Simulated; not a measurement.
# What PBE and CCSD(T) cost for SiH4SeO

SiH4SeO has 7 atoms, and is taken here as neutral and with spin multiplicity 1. A run at the CCSD(T)/def2-TZVPP level (177 basis functions) needed 46 s, on 2 threads of an Arm Neoverse V2. Every run below took under a minute.

Neighbour distances: Si–Se 2.67 Å, Si–O 1.53 Å, Se–H 1.47 Å, Si–H 1.49 Å. Single points, computed with an electronic-structure code. Settings: def2-TZVPP (177 functions). Hardware for each run: 2 threads of an Arm Neoverse V2.

| Method | Energy (hartree) | Correlation energy (hartree) | HOMO–LUMO gap (eV) | Wall time | Notes |
| --- | --- | --- | --- | --- | --- |
| PBE-D4 | −2768.12573 | – | – | 1.6 s |  |
| r²SCAN-D4 | −2768.63943 | – | – | 3.3 s |  |
| B3LYP-D4 | −2768.78335 | – | – | 2.5 s |  |
| PBE0-D4 | −2768.22511 | – | 6.18 | 2.3 s |  |
| ωB97M-V | −2768.52407 | – | – | 8.0 s |  |
| CCSD(T) | −2766.70287 | −0.70479 | – | 46 s | 15 frozen orbitals |

With matching settings and hardware, r²SCAN-D4 took about 2.0 times as long as PBE-D4, ωB97M-V about 4.9 times and CCSD(T) about 28 times.

The CCSD(T) run was launched with `dft run in.yaml --threads 2 --pin off --events-out ev --progress --plain --max-ram 4352MiB`.

Times are wall-clock times, each measured once on a host shared with other jobs, which makes it rough. The program was a development build of December 2026, and later builds may differ in speed. Unless noted, its times include a search for a lower state from other starts. The results hold for the settings shown, and need not be converged.
